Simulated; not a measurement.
# C10H24O2Si: results and run times by method

C10H24O2Si has 37 atoms, and is taken here as neutral and with spin multiplicity 1. A run at the MP2/def2-SVP level (306 basis functions) took 8.5 s, on 4 threads of an Intel Xeon 6975P-C (Granite Rapids), building on an earlier run. Every run below took under a minute.

Neighbour distances include: Si–O 1.67 to 1.69 Å, Si–C 1.88 to 1.89 Å, C–O 1.43 to 1.44 Å, C–C 1.53 to 1.54 Å. Single points, run with an electronic-structure code. Each run used 4 threads of an Intel Xeon 6975P-C (Granite Rapids).

| Method | Basis | Energy (hartree) | Correlation energy (hartree) | HOMO–LUMO gap (eV) | Wall time | Notes |
| --- | --- | --- | --- | --- | --- | --- |
| PBE-D4 | def2-SVP (306 functions) | −834.24279 | – | 6.21 | 3.5 s | no search from other starts; started from an earlier run |
| r²SCAN-D4 | def2-TZVP (553 functions) | −835.46927 | – | 6.78 | 13 s | no search from other starts; started from an earlier run |
| HF | 6-31G (169 functions) | −831.14082 | – | 15.71 | 2.0 s | no search from other starts |
| B3LYP-D4 | 6-31G (169 functions) | −835.45615 | – | 8.31 | 3.6 s | no search from other starts |
| PBE0-D4 | def2-SVP (306 functions) | −834.35689 | – | 8.52 | 7.5 s | no search from other starts; started from an earlier run |
| PBE-QIDH | STO-3G (93 functions) | −824.03241 | – | – | 6.5 s | 17 frozen orbitals; density fitting; also forces |
| MP2 | def2-SVP (306 functions) | −832.86102 | −1.91714 | – | 8.5 s | 17 frozen orbitals; no search from other starts; started from an earlier run |

With matching settings and hardware, B3LYP-D4/6-31G took about 1.8 times as long as HF/6-31G. No ratio to HF/6-31G is drawn for PBE0-D4/def2-SVP, PBE-QIDH/STO-3G or MP2/def2-SVP, since the runs differ in settings.

The MP2/def2-SVP run was launched with `dft run in.yaml --threads 4 --pin off --events-out ev --progress --plain --max-ram 6963MiB`.

Each time is the wall time of a single run on a host shared with other jobs, which makes it rough. The program was a development build of December 2026, and later builds may differ in speed. Unless noted, its times include a search for a lower state from other starts. The results hold for the settings shown, and need not be converged.
